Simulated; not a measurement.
# Timings for CH4ClLiSi: HF and r²SCAN

CH4ClLiSi (SMILES C[SiH+][Li-][Cl]) has 8 atoms, and is taken here as neutral and with spin multiplicity 1. A run at the r²SCAN-D4/def2-SVP level (79 basis functions) finished in 1.3 s, on 1 thread of an Intel Xeon 6975P-C (Granite Rapids).

Neighbour distances include: Si–C 1.91 Å, Li–Cl 2.00 Å, Li–Si 2.56 Å, Si–H 1.49 Å. Single points, computed with an electronic-structure code. Each run used 1 thread of an Intel Xeon 6975P-C (Granite Rapids).
- r²SCAN-D4 (def2-SVP, 79 functions; no search from other starts): 1.3 s; energy −797.38250 hartree
- HF (STO-3G, 32 functions): 0.20 s; energy −787.34055 hartree

No cost ratio is given, since the runs differ in settings.

The r²SCAN-D4/def2-SVP run was launched with `dft run input.yaml --threads 1 --pin off --max-ram 2610MiB --events-out events.jsonl --progress --plain --runs-dir runs`.

Times are wall-clock times, each measured once on a shared host, where other jobs can slow it. The times of the program are those of a development build of December 2026. Unless noted, its times include a search for a lower state from other starts. The results hold for the settings shown, and need not be converged.
